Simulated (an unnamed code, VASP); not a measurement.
# Timings for Si2HCl: PBE, HSE06 and more

The system is a slab of composition Si2HCl. A run at the HSE06 level (4 atoms, 6×6×1 k mesh) took 44 s in the unnamed code, on 4 threads of an Arm Neoverse V2.

Cell: 4 atoms, edges of 3.882, 3.882 and 32.099 Å, angles of 90°, 90° and 120°. Single points with forces and stress, run with the unnamed code. Settings: no spin polarisation. Hardware for each run: 4 threads of an Arm Neoverse V2.

| Method | Basis | k mesh | Gap (eV) | Largest force (eV/Å) | Wall time | Notes |
| --- | --- | --- | --- | --- | --- | --- |
| PBE | PAW, 420 eV | 6×6×1 | 1.86 | 0.245 | 1.4 s |  |
| r²SCAN | PAW, 500 eV | 12×12×1 | 2.14 | 0.000 | 11 s | also bands on a path |
| HSE06 | PAW, 420 eV | 6×6×1 | 2.63 | 0.056 | 44 s |  |
| LC-ωPBE | PAW, 420 eV | 6×6×1 | 7.20 | 0.304 | 2.0 min |  |
| PBE0 | PAW, 420 eV | 6×6×1 | 3.31 | 0.068 | 67 s | also bands on a path |

On like hardware and at like settings, HSE06 took about 31 times as long as PBE. No ratio to PBE is drawn for r²SCAN or PBE0, since the runs differ in settings. From PBE to HSE06 the gap goes from 1.86 to 2.63 eV.

The cell is the same as above. Single points with forces and stress, run with VASP 6.6.1. Settings: no spin polarisation.

| Method | Basis | k mesh | Gap (eV) | Largest force (eV/Å) |
| --- | --- | --- | --- | --- |
| PBE | PAW (Cl, H, Si), 400 eV | 12×12×1 | 1.86 | 0.195 |
| r²SCAN | PAW (Cl, H, Si), 440 eV | 12×12×1 | 2.15 | 0.056 |
| PBE0 | PAW (Cl, H, Si), 400 eV | 6×6×1 | 3.34 | 0.127 |

The starting cell is the same as above. Relaxation of the atoms and part of the cell, run with the unnamed code. Further output: fields on a grid. Settings: plane waves to 420 eV with PAW; a 6×6×1 k mesh; no spin polarisation. HSE06 took 2.9 min on 4 threads of an Arm Neoverse V2. Result: gap 2.63 eV.

Another structure of this composition, at the start: 4 atoms, edges of 3.915, 3.915 and 32.099 Å, angles of 90°, 90° and 120°. Relaxations of the atoms and part of the cell, run with the unnamed code. Settings: a 12×12×1 k mesh; no spin polarisation. Each run used 4 threads of an Arm Neoverse V2.

| Method | Basis | Gap (eV) | Wall time | Notes |
| --- | --- | --- | --- | --- |
| LDA | PAW, 420 eV | 1.76 | 16 s | also fields on a grid |
| r²SCAN | PAW, 500 eV | 2.14 | 37 s |  |

No ratio is drawn from the two times, since the runs differ in settings.

The HSE06 (single point) run was launched with `dft run input.yaml --threads 4 --pin off --max-ram 4608MiB --backend cpu --events-out ev --progress --plain --runs-dir out`.

Times are wall-clock times, each measured once on a shared host, where other jobs can slow it. The times of the unnamed code are those of a development build of December 2026. Gaps lie between the cell's highest filled and lowest empty level on the k mesh. The results hold for the settings shown, and need not be converged.
